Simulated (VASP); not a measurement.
# What PBE and r²SCAN cost for CaRu2O4

The system is a crystal of composition CaRu2O4. A run at the r²SCAN level (7 atoms, 8×10×6 k mesh) finished in 30 min in VASP, with 1 MPI rank on an AMD EPYC (Zen 5).

Cell: 7 atoms, space group P2/m, edges of 4.603, 3.216 and 5.737 Å, angles of 90°, 90.5° and 90°, 12.13 Å³ per atom. Single points with forces, stress and fields on a grid, run with VASP 6.6.1. Settings: an 8×10×6 k mesh; no spin polarisation. Each one ran with 1 MPI rank on an AMD EPYC (Zen 5).

| Method | Basis | Gap (eV) | Pressure (GPa) | Largest force (eV/Å) | Wall time |
| --- | --- | --- | --- | --- | --- |
| PBE | PAW (Ca_sv, O, Ru_pv), 520 eV | none | 0.5 | 0.035 | 6.6 min |
| r²SCAN | PAW (Ca_sv, O, Ru_pv), 660 eV | none | −3.2 | 0.178 | 30 min |

No cost ratio is given, since the runs differ in settings. The time of r²SCAN includes a first step with PBE, which took 7.8 min.

Each step of the r²SCAN run was launched with `mpirun -np 1 vasp_std > vasp.out`.

Times are wall-clock times, each measured once on a host shared with other jobs, which makes it rough. Results belong to these settings; their convergence is not shown here.
